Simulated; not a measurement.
C3H3GaLi: results and run times by method

C3H3GaLi has 8 atoms, and is taken here with a charge of −1 and with spin multiplicity 1. A run at the r²SCAN-D4/def2-SVPD level (134 basis functions) took 3.6 s, on 2 threads of an Arm Neoverse V1. Every run below took under ten seconds.

Neighbour distances include: Ga–C 1.97 to 2.44 Å, C–C 1.34 to 1.59 Å, Li–C 1.93 to 2.54 Å, C–H 1.10 to 1.11 Å. Single points, run with an electronic-structure code. Each run used 2 threads of an Arm Neoverse V1.

Method     Basis                      Energy (hartree)  Wall time  Notes
r²SCAN-D4  def2-SVPD (134 functions)  −2047.96628       3.6 s      no search from other starts
HF         STO-3G (41 functions)      −2021.89300       0.70 s

No cost ratio is given, since the runs differ in settings.

The r²SCAN-D4/def2-SVPD run was launched with:
    dft run input.yaml --threads 2 --pin off --max-ram 4350MiB --events-out events.jsonl --progress --plain --runs-dir runs

Times are wall-clock times, each measured once on a host shared with other jobs, which makes it rough. The times of the program are those of a development build of December 2026. Unless noted, its times include a search for a lower state from other starts. The results hold for the settings shown, and need not be converged.
